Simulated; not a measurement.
# How long does PBE0 take for C4H20HfSi4?

C4H20HfSi4 has 29 atoms, and is taken here with a charge of +1 and with spin multiplicity 2. A run at the PBE0-D4/def2-TZVP level (432 basis functions) needed 73 s, on 4 threads of an Arm Neoverse V1. Every run below took under five minutes.

Neighbour distances include: Hf–Si 3.51 to 3.52 Å, Hf–C 2.21 Å, Si–C 1.87 Å, Si–H 1.50 Å. Single points, run with an electronic-structure code. Settings: def2-TZVP (432 functions); unrestricted; no search from other starts; core potential. Each run used 4 threads of an Arm Neoverse V1.

| Method | Energy (hartree) | Wall time | Notes |
| --- | --- | --- | --- |
| PBE-D4 | −1369.42023 | 28 s | started from an earlier run |
| HF | −1366.11953 | 59 s | started from an earlier run |
| PBE0-D4 | −1369.52539 | 73 s |  |

No ratio to PBE-D4 is drawn for PBE0-D4, since the runs differ in settings.

The PBE0-D4 run was launched with `dft run in.yaml --threads 4 --pin off --events-out ev --progress --plain --max-ram 6963MiB`.

Times are wall-clock times, each measured once on a shared host, where other jobs can slow it. The program was a development build of December 2026, and later builds may differ in speed. Results belong to these settings; their convergence is not shown here.
